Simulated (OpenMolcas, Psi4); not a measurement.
# The cost of calculations on SiHOCl2

SiHOCl2 has 5 atoms, and is taken here with a charge of +1 and with spin multiplicity 1. A run at the MP2/6-311+G** level (118 basis functions) finished in 6.3 s in Psi4, on 1 thread of an AMD EPYC 9R45 (Zen 5).

Neighbour distances: Si–Cl 2.03 Å, Si–O 1.65 Å, Si–H 1.48 Å. Single points, run with Psi4 1.11. Settings: 6-311+G** (118 functions).
- HF: 2.9 s on 1 thread of an AMD EPYC 9R45 (Zen 5); energy −1282.97604 hartree, HOMO–LUMO gap 6.71 eV
- CAM-B3LYP: 32 s on 1 thread of an Intel Xeon 6975P-C (Granite Rapids); energy −1285.32639 hartree, HOMO–LUMO gap 2.92 eV
- MP2 (16 frozen orbitals): 6.3 s on 1 thread of an AMD EPYC 9R45 (Zen 5); energy −1283.49522 hartree, correlation energy −0.51918 hartree

No ratio to HF is drawn for CAM-B3LYP or MP2, since the runs differ in hardware or settings.

The geometry is the same as above. Single points, run with OpenMolcas 26.06. Settings: 6-311+G** (118 functions). Hardware for each run: 1 thread of an Intel Xeon Platinum 8375C (Ice Lake).
- BLYP: energy −1285.36952 hartree, HOMO–LUMO gap 0.53 eV
- HF: energy −1282.97604 hartree, HOMO–LUMO gap 6.71 eV
- MP2 (16 frozen orbitals): energy −1283.49522 hartree, correlation energy −0.51918 hartree

The MP2 (Psi4) run was launched with `psi4 -n 1 job.dat job.out`.

Each time is the wall time of a single run on a shared host, where other jobs can slow it. The results hold for the settings shown, and need not be converged.
